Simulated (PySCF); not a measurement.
# How long does B3LYP take for CH9FGeSi2?

CH9FGeSi2 (SMILES C[SiH](F)[SiH2][GeH3]) has 14 atoms, and is taken here as neutral and with spin multiplicity 1. A TDDFT calculation at the B3LYP/def2-SVPD level (201 basis functions) took 51 s in PySCF, on 1 thread of an Arm Neoverse N1.

Neighbour distances include: Ge–Si 2.33 Å, Si–Si 2.36 Å, Si–F 1.67 Å, Si–C 1.82 Å. TDDFT calculation with polarisability, run with PySCF 2.14.0 (with in-house routines). Settings: def2-SVPD (201 functions); density fitting. B3LYP (5 singlets and 2 triplets) took 51 s on 1 thread of an Arm Neoverse N1. Result: lowest singlet excitation 5.89 eV, HOMO–LUMO gap 6.77 eV.

The geometry is the same as above. NMR calculation with field gradients, computed with PySCF 2.14.0 (with in-house routines). Settings: pcSseg-1 (168 functions); density fitting. PBE0 took 38 s on 1 thread of an Arm Neoverse N1. Result: mean C shielding 168.8 ppm, mean H shielding 27.40 ppm, HOMO–LUMO gap 7.22 eV.

Each time is the wall time of a single run on a shared host, where other jobs can slow it. The results hold for the settings shown, and need not be converged.
